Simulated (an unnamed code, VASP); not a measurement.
# The cost of calculations on BePdH3

The system is a crystal of composition BePdH3. A run at the r²SCAN level (5 atoms, 10×10×10 k mesh) finished in 86 s in VASP, with 1 MPI rank on an AMD EPYC (Zen 5).

Cell: 5 atoms, space group Pm-3m, edges of 3.230 Å, angles of 90°, 6.74 Å³ per atom. Single points, run with VASP 6.6.1. Settings: a 10×10×10 k mesh; no spin polarisation. Each one ran with 1 MPI rank on an AMD EPYC (Zen 5).
- RPBE (plane waves to 600 eV with PAW (Be, H, Pd)): 22 s; no gap, pressure 4.3 GPa
- r²SCAN (plane waves to 660 eV with PAW (Be, H, Pd); also fields on a grid): 86 s; no gap, pressure 0.2 GPa

No cost ratio is given, since the runs differ in settings. The time of r²SCAN includes a first step with PBE, which took 20 s.

Starting cell: 5 atoms, space group Pm-3m, edges of 3.224 Å, angles of 90°, 6.70 Å³ per atom. Relaxation of cell and atoms, run with the unnamed code. Further output: fields on a grid. Settings: plane waves to 500 eV with PAW; a 10×10×10 k mesh; no spin polarisation. r²SCAN result: relaxed volume 6.74 Å³/atom, no gap.

Each step of the r²SCAN (VASP) run was launched with `mpirun -np 1 vasp_std > vasp.out`.

Each time is the wall time of a single run on a shared host, where other jobs can slow it. The results hold for the settings shown, and need not be converged.
